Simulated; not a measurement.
# ScSi17N23 at 2 levels of theory: results, times and hardware

The system is a supercell of composition ScSi17N23 with a charge of +2 per cell. A run at the HSE06 level (41 atoms, 1×1×1 shifted k mesh) needed 12 s, on one NVIDIA GB300 GPU and 8 threads of an Arm Neoverse V2.

Cell: 41 atoms, edges of 7.625, 7.625 and 8.731 Å, angles of 90°, 90° and 120°, 10.72 Å³ per atom. Single points with forces, populations and analysis of states, computed with an electronic-structure code. Settings: a 1×1×1 shifted k mesh; no spin polarisation; symmetry off. Each run used one NVIDIA GB300 GPU and 8 threads of an Arm Neoverse V2.
- r²SCAN (plane waves to 500 eV with PAW): 4.4 s; gap 3.66 eV, largest force 0.351 eV/Å
- HSE06 (plane waves to 420 eV with PAW): 12 s; gap 4.66 eV, largest force 0.309 eV/Å

No ratio is drawn from the two times, since the runs differ in settings.

Times are wall-clock times, each measured once on a shared host, where other jobs can slow it. Other jobs may have used the GPU too. The program was a development build of December 2026, and later builds may differ in speed. Gaps lie between the cell's highest filled and lowest empty level on the k mesh. The 1×1×1 mesh is coarse, and a denser one would cost more. Results belong to these settings; their convergence is not shown here.
